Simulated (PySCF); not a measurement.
The cost of calculations on C6H11NO

C6H11NO (SMILES CC(=O)N1CCCC1) has 19 atoms, and is taken here as neutral and with spin multiplicity 1. An NMR calculation at the PBE0/pcSseg-1 level (191 basis functions) needed 24 s in PySCF, on 1 thread of an Arm Neoverse V1.

Neighbour distances: C–O 1.22 Å, C–N 1.36 to 1.46 Å, C–C 1.51 to 1.53 Å, C–H 1.10 to 1.11 Å. NMR calculation, computed with PySCF 2.14.0 (with in-house routines). Settings: pcSseg-1 (191 functions); density fitting. PBE0 took 24 s on 1 thread of an Arm Neoverse V1. Result: mean C shielding 127.0 ppm, mean H shielding 28.96 ppm, HOMO–LUMO gap 7.65 eV.

Another geometry was used too. Neighbour distances: C–O 1.22 Å, C–N 1.35 to 1.45 Å, C–C 1.51 to 1.53 Å, C–H 1.09 to 1.10 Å. TDDFT calculation with polarisability and fields on a grid, run with PySCF 2.14.0 (with in-house routines). Settings: pcSseg-0 (94 functions); density fitting. OLYP (6 singlets and 5 triplets) took 21 s on 1 thread of an Arm Neoverse V2. Result: lowest singlet excitation 5.55 eV, HOMO–LUMO gap 5.33 eV.

Each time is the wall time of a single run on a host shared with other jobs, which makes it rough. The results hold for the settings shown, and need not be converged.
